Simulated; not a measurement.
# What PBE and PBE0 cost for B7P7H20

B7P7H20 has 34 atoms, and is taken here as neutral and with spin multiplicity 1. A run at the PBE0-D4/def2-TZVP level (596 basis functions) needed 4.7 s, on one NVIDIA H100 GPU and 2 threads of an AMD EPYC 7R13 (Zen 3), building on an earlier run. Every run below took under ten seconds.

Neighbour distances: B–P 1.94 to 1.97 Å, P–H 1.43 Å, B–H 1.22 to 1.23 Å. Single points, computed with an electronic-structure code. Settings: def2-TZVP (596 functions); no search from other starts; density fitting; started from an earlier run. Hardware for each run: one NVIDIA H100 GPU and 2 threads of an AMD EPYC 7R13 (Zen 3).

| Method | Energy (hartree) | HOMO–LUMO gap (eV) | Dipole (D) | Wall time | Notes |
| --- | --- | --- | --- | --- | --- |
| PBE-D4 | −2574.43319 | 3.85 | 11.01 | 4.5 s | also forces |
| r²SCAN-D4 | −2575.51614 | 4.25 | – | 4.3 s |  |
| PBE0-D4 | −2574.70819 | 5.73 | 11.61 | 4.7 s | also forces |

No ratio to PBE-D4 is drawn for r²SCAN-D4 or PBE0-D4, because of different settings or a start from an earlier run.

The PBE0-D4 run was launched with `dft run in.yaml --threads 2 --pin off --events-out ev --progress --plain --max-ram 32768MiB --backend cuda --devices 0, --max-vram 18GiB`.

Each time is the wall time of a single run on a shared host, where other jobs can slow it. Other jobs may have used the GPU too. The times of the program are those of a development build of December 2026. Results belong to these settings; their convergence is not shown here.
